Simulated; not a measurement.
# C10H8 at 2 levels of theory: results, times and hardware

C10H8 (SMILES c1ccc2cccc-2cc1) has 18 atoms, and is taken here as neutral and with spin multiplicity 3, which need not be its ground state. A run at the B2GP-PLYP/cc-pVTZ-DK level (412 basis functions) needed 23 s, on one NVIDIA H100 GPU and 2 threads of an AMD EPYC 7R13 (Zen 3).

Neighbour distances: C–C 1.38 to 1.49 Å, C–H 1.08 to 1.09 Å. Single point with forces, run with an electronic-structure code. Settings: cc-pVTZ-DK (412 functions); unrestricted; no search from other starts. B2GP-PLYP (10 frozen orbitals) took 23 s on one NVIDIA H100 GPU and 2 threads of an AMD EPYC 7R13 (Zen 3). Result: energy −385.60441 hartree.

Neighbour distances: C–C 1.38 to 1.49 Å, C–H 1.08 to 1.09 Å. Single point with forces, computed with an electronic-structure code. Settings: def2-TZVP (358 functions); unrestricted. B3LYP-D4 took 65 s on 4 threads of an Arm Neoverse V1. Result: energy −385.93880 hartree, dipole 0.39 D.

The B2GP-PLYP/cc-pVTZ-DK run was launched with `dft run in.yaml --threads 2 --pin off --events-out ev --progress --plain --max-ram 22528MiB --backend cuda --devices 0, --max-vram 18GiB`.

Each time is the wall time of a single run on a host shared with other jobs, which makes it rough. Other jobs may have used the GPU too. The times of the program are those of a development build of December 2026. Unless noted, its times include a search for a lower state from other starts. Results belong to these settings; their convergence is not shown here.
